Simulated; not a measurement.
# Timings for GaAlGeH5F: HF and r²SCAN

GaAlGeH5F has 9 atoms, and is taken here as neutral and with spin multiplicity 1. A run at the r²SCAN-D4/def2-SVP level (121 basis functions) finished in 1.8 s, on 2 threads of an Intel Xeon 6975P-C (Granite Rapids). Every run below took under ten seconds.

Neighbour distances include: Ga–Ge 2.53 Å, Al–Ge 2.84 Å, Ga–Al 2.86 Å, Al–F 1.65 Å. Single points, run with an electronic-structure code. Each run used 2 threads of an Intel Xeon 6975P-C (Granite Rapids).
- r²SCAN-D4 (def2-SVP, 121 functions; no search from other starts): 1.8 s; energy −4346.40162 hartree, HOMO–LUMO gap 3.15 eV
- HF (STO-3G, 55 functions): 0.97 s; energy −4292.44254 hartree

No cost ratio is given, since the runs differ in settings.

The r²SCAN-D4/def2-SVP run was launched with `dft run input.yaml --threads 2 --pin off --max-ram 4350MiB --events-out events.jsonl --progress --plain --runs-dir runs`.

Times are wall-clock times, each measured once on a shared host, where other jobs can slow it. The program was a development build of December 2026, and later builds may differ in speed. Unless noted, its times include a search for a lower state from other starts. Results belong to these settings; their convergence is not shown here.
